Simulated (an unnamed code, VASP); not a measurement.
# ScIr at 3 levels of theory: results, times and hardware

The system is a crystal of composition ScIr. A run at the PBEsol0+SOC level (2 atoms, 4×4×4 k mesh) took 3.4 min in the unnamed code, on 2 threads of an Intel Xeon at 2.5 GHz (Skylake/Cascade Lake).

Cell: 2 atoms, space group Pm-3m, edges of 3.206 Å, angles of 90°, 16.48 Å³ per atom. Single points with forces and stress, run with the unnamed code.

| Method | Basis | k mesh | Gap (eV) | Pressure (GPa) | Wall time | Hardware | Notes |
| --- | --- | --- | --- | --- | --- | --- | --- |
| PBE | PAW, 420 eV | 14×14×14 | none | 3.7 | 3.8 s | 1 thread, Arm Neoverse V2 | no spin polarisation; also populations |
| r²SCAN | PAW, 500 eV | 16×16×16 | none | 1.0 | 9.2 s | 1 thread, AMD EPYC 7R43 (Zen 3) | no spin polarisation |
| PBEsol0+SOC | fully relativistic PAW, 420 eV | 4×4×4 | none | −3.3 | 3.4 min | 2 threads, Intel Xeon at 2.5 GHz (Skylake/Cascade Lake) | noncollinear spin; also fields on a grid |

No ratio to PBE is drawn for r²SCAN or PBEsol0+SOC, since the runs differ in hardware and settings.

The starting cell is the same as above. Relaxations of cell and atoms, run with VASP 6.6.1. Settings: plane waves to 600 eV with PAW (Ir, Sc_sv); no spin polarisation.

| Method | k mesh | Relaxed volume (Å³/atom) | Gap (eV) |
| --- | --- | --- | --- |
| PBE | 14×14×14 | 16.87 | none |
| r²SCAN | 10×10×10 | 16.67 | none |

The PBEsol0+SOC run was launched with `dft run input.yaml --threads 2 --pin off --max-ram 5632MiB --backend cpu --events-out ev --progress --plain --runs-dir out`.

Times are wall-clock times, each measured once on a host shared with other jobs, which makes it rough. The times of the unnamed code are those of a development build of December 2026. With spin, its times can include a search for a lower state. The 4×4×4 mesh is coarse, and a denser one would cost more. Results belong to these settings; their convergence is not shown here.
